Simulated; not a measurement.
# Si2ClF at 3 levels of theory: results, times and hardware

Si2ClF (SMILES F[Si](=[Si])Cl) has 4 atoms, and is taken here as neutral and with spin multiplicity 3, which need not be its ground state. A run at the CCSD(T)/def2-TZVPP level (157 basis functions) needed 37 s, on 1 thread of an Intel Xeon 6975P-C (Granite Rapids).

Neighbour distances: Si–Cl 2.05 Å, Si–Si 2.28 Å, Si–F 1.63 Å. Single points, run with an electronic-structure code. Settings: unrestricted. Each run used 1 thread of an Intel Xeon 6975P-C (Granite Rapids).

| Method | Basis | Energy (hartree) | Correlation energy (hartree) | Dipole (D) | Wall time | Notes |
| --- | --- | --- | --- | --- | --- | --- |
| PBE0 | def2-TZVPD (172 functions) | −1138.63493 | – | 0.55 | 7.5 s | also forces |
| CCSD(T) | def2-TZVPP (157 functions) | −1137.58543 | −0.67463 | – | 37 s | 16 frozen orbitals |

No cost ratio is given, since the runs differ in settings.

Another geometry was used too. Neighbour distances: Si–Cl 2.08 Å, Si–Si 2.20 Å, Si–F 1.65 Å. Single point, run with an electronic-structure code. Settings: def2-SVP (68 functions); unrestricted; no search from other starts. r²SCAN-D4 took 1.8 s on 1 thread of an Intel Xeon 6975P-C (Granite Rapids). Result: energy −1138.50407 hartree.

The CCSD(T)/def2-TZVPP run was launched with `dft run input.yaml --threads 1 --pin off --max-ram 2610MiB --events-out events.jsonl --progress --plain --runs-dir runs`.

Times are wall-clock times, each measured once on a host shared with other jobs, which makes it rough. The program was a development build of December 2026, and later builds may differ in speed. Unless noted, its times include a search for a lower state from other starts. The results hold for the settings shown, and need not be converged.
